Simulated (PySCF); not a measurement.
# The cost of calculations on C5H9FGe

C5H9FGe (SMILES FC[CH]1C=C[CH2][GeH2]1) has 16 atoms, and is taken here as neutral and with spin multiplicity 1. An NMR calculation at the PBE0/pcSseg-1 level (188 basis functions) took 26 s in PySCF, on 1 thread of an Arm Neoverse V1.

Neighbour distances include: Ge–C 1.98 to 2.00 Å, C–F 1.38 Å, C–C 1.32 to 1.52 Å, Ge–H 1.50 to 1.51 Å. NMR calculations, run with PySCF 2.14.0 (with in-house routines). Settings: density fitting. Each run used 1 thread of an Arm Neoverse V1.

| Method | Basis | Mean C shielding (ppm) | Mean H shielding (ppm) | HOMO–LUMO gap (eV) | Wall time | Notes |
| --- | --- | --- | --- | --- | --- | --- |
| PW91 | aug-cc-pVDZ (255 functions) | 110.0 | 27.40 | 5.18 | 82 s | also field gradients and fields on a grid |
| B3LYP | 3-21G (94 functions) | 130.9 | 29.18 | 7.32 | 9.1 s |  |
| PBE0 | pcSseg-1 (188 functions) | 100.8 | 27.62 | 7.52 | 26 s |  |

No ratio to PW91/aug-cc-pVDZ is drawn for B3LYP/3-21G or PBE0/pcSseg-1, since the runs differ in settings.

Each time is the wall time of a single run on a shared host, where other jobs can slow it. Results belong to these settings; their convergence is not shown here.
